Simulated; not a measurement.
# How long does CCSD(T) take for CH4AlBF2Si?

CH4AlBF2Si has 10 atoms, and is taken here as neutral and with spin multiplicity 1. A run at the CCSD(T)/def2-TZVPP level (264 basis functions) finished in 3.6 min, on 4 threads of an Arm Neoverse V1. Every run below took under five minutes.

Neighbour distances include: Al–Si 2.62 Å, Al–F 1.65 Å, Si–C 1.90 Å, Al–C 2.02 Å. Single points, run with an electronic-structure code. Each run used 4 threads of an Arm Neoverse V1.

| Method | Basis | Energy (hartree) | Correlation energy (hartree) | HOMO–LUMO gap (eV) | Dipole (D) | Wall time | Notes |
| --- | --- | --- | --- | --- | --- | --- | --- |
| PBE-D4 | def2-TZVPP (264 functions) | −796.54542 | – | 2.91 | 2.71 | 3.0 s | also forces |
| r²SCAN-D4 | def2-TZVPP (264 functions) | −796.93006 | – | 3.35 | 2.73 | 6.0 s | also forces |
| PBE0-D4 | def2-TZVPP (264 functions) | −796.60088 | – | 4.92 | – | 3.7 s |  |
| ωB97M-V | def2-TZVPP (264 functions) | −796.98552 | – | 8.85 | 2.82 | 16 s | also forces |
| ωB97X-V | def2-TZVPP (264 functions) | −796.92927 | – | 9.22 | – | 10 s |  |
| B2PLYP | def2-TZVPP (264 functions) | −796.69414 | – | – | – | 7.5 s | 14 frozen orbitals |
| MP2 | def2-QZVPP (488 functions) | −795.79370 | −1.04728 | – | – | 25 s | 14 frozen orbitals |
| CCSD(T) | def2-TZVPP (264 functions) | −795.76023 | −1.04127 | – | – | 3.6 min | 14 frozen orbitals |

On like hardware and at like settings, r²SCAN-D4/def2-TZVPP took about 2.0 times as long as PBE-D4/def2-TZVPP, and ωB97M-V/def2-TZVPP about 5.2 times. No ratio to PBE-D4/def2-TZVPP is drawn for the other higher levels, since the runs differ in settings.

The CCSD(T)/def2-TZVPP run was launched with `dft run in.yaml --threads 4 --pin off --events-out ev --progress --plain --max-ram 10444MiB`.

Times are wall-clock times, each measured once on a host shared with other jobs, which makes it rough. The times of the program are those of a development build of December 2026. Unless noted, its times include a search for a lower state from other starts. The results hold for the settings shown, and need not be converged.
